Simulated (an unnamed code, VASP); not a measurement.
ZrNb2N3 at 2 levels of theory: results, times and hardware

The system is a crystal of composition ZrNb2N3. A run at the r²SCAN level (6 atoms, 12×12×12 k mesh) finished in 92 s in the unnamed code, on 1 thread of an Arm Neoverse V1.

Starting cell: 6 atoms, space group Immm, edges of 5.072 Å, angles of 128.5°, 103.5° and 98.4°, 15.31 Å³ per atom. Relaxation of cell and atoms, computed with VASP 6.6.1. Settings: plane waves to 600 eV with PAW (N, Nb_sv, Zr_sv); a 3×3×3 k mesh; no spin polarisation; PBE with 1 MPI rank on an Intel Xeon. Result: relaxed volume 17.29 Å³/atom, no gap.

Another cell: 6 atoms, space group Immm, edges of 5.521 Å, angles of 146.8°, 132.3° and 59.4°, 11.26 Å³ per atom. Single point with forces and stress, computed with the unnamed code. Settings: plane waves to 500 eV with PAW; a 12×12×12 k mesh; no spin polarisation. r²SCAN took 92 s on 1 thread of an Arm Neoverse V1. Result: no gap, pressure −1.9 GPa, largest force 0.156 eV/Å.

The r²SCAN run was launched with:
    dft run input.yaml --threads 1 --pin off --max-ram 2560MiB --backend cpu --events-out ev --progress --plain --runs-dir out

Each time is the wall time of a single run on a host shared with other jobs, which makes it rough. The unnamed code was a development build of December 2026, and later builds may differ in speed. The 3×3×3 mesh is coarse. The results hold for the settings shown, and need not be converged.
